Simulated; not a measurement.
# C6H7NS: results and run times by method

C6H7NS (SMILES C=Cc1ncc(C)s1) has 15 atoms, and is taken here as neutral and with spin multiplicity 1. A run at the CCSD(T)/def2-SVP level (151 basis functions) needed 44 s, on 2 threads of an Intel Xeon Platinum 8375C (Ice Lake). Every run below took under a minute.

Neighbour distances: C–S 1.74 to 1.77 Å, C–N 1.31 to 1.36 Å, C–C 1.34 to 1.49 Å, C–H 1.09 to 1.10 Å. Single points, computed with an electronic-structure code. Each run used 2 threads of an Intel Xeon Platinum 8375C (Ice Lake).
- MP2 (def2-TZVPP, 357 functions; 12 frozen orbitals): 20 s; energy −684.68982 hartree, correlation energy −1.34233 hartree
- CCSD(T) (def2-SVP, 151 functions; 12 frozen orbitals): 44 s; energy −684.08778 hartree, correlation energy −1.19713 hartree

No cost ratio is given, since the runs differ in settings.

Another geometry was used too. Neighbour distances: C–S 1.73 to 1.77 Å, C–N 1.29 to 1.35 Å, C–C 1.33 to 1.48 Å, C–H 1.08 to 1.09 Å. Single point, computed with an electronic-structure code. Settings: def2-SVP (151 functions); no search from other starts. r²SCAN-D4 took 2.6 s on 2 threads of an Intel Xeon Platinum 8375C (Ice Lake). Result: energy −685.24658 hartree, HOMO–LUMO gap 3.50 eV.

The CCSD(T)/def2-SVP run was launched with `dft run input.yaml --threads 2 --pin off --max-ram 5220MiB --events-out events.jsonl --progress --plain --runs-dir runs`.

Each time is the wall time of a single run on a shared host, where other jobs can slow it. The program was a development build of December 2026, and later builds may differ in speed. Unless noted, its times include a search for a lower state from other starts. Results belong to these settings; their convergence is not shown here.
